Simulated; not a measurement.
# B6As5H18: results and run times by method

B6As5H18 has 29 atoms, and is taken here as neutral and with spin multiplicity 2. A run at the B3LYP-D4/def2-TZVP level (534 basis functions) took 43 s, on one NVIDIA H100 GPU and 2 threads of an AMD EPYC 7R13 (Zen 3), building on an earlier run. Every run below took under a minute.

Neighbour distances: B–As 2.06 to 2.10 Å, As–H 1.52 to 1.53 Å, B–H 1.22 to 1.23 Å. Single points, computed with an electronic-structure code. Settings: def2-TZVP (534 functions); unrestricted; no search from other starts; density fitting. Hardware for each run: one NVIDIA H100 GPU and 2 threads of an AMD EPYC 7R13 (Zen 3).
- PBE-D4 (started from an earlier run): 22 s; energy −11337.44363 hartree
- B3LYP-D4 (started from an earlier run): 43 s; energy −11339.65349 hartree
- PBE0-D4: 32 s; energy −11337.81901 hartree

No ratio to PBE-D4 is drawn for B3LYP-D4 or PBE0-D4, because of different settings or a start from an earlier run. A busy host probably lengthened the runs of PBE-D4 and PBE0-D4.

The B3LYP-D4 run was launched with `dft run in.yaml --threads 2 --pin off --events-out ev --progress --plain --max-ram 32768MiB --backend cuda --devices 0, --max-vram 18GiB`.

Each time is the wall time of a single run on a host shared with other jobs, which makes it rough. Other jobs may have used the GPU too. The program was a development build of December 2026, and later builds may differ in speed. Results belong to these settings; their convergence is not shown here.
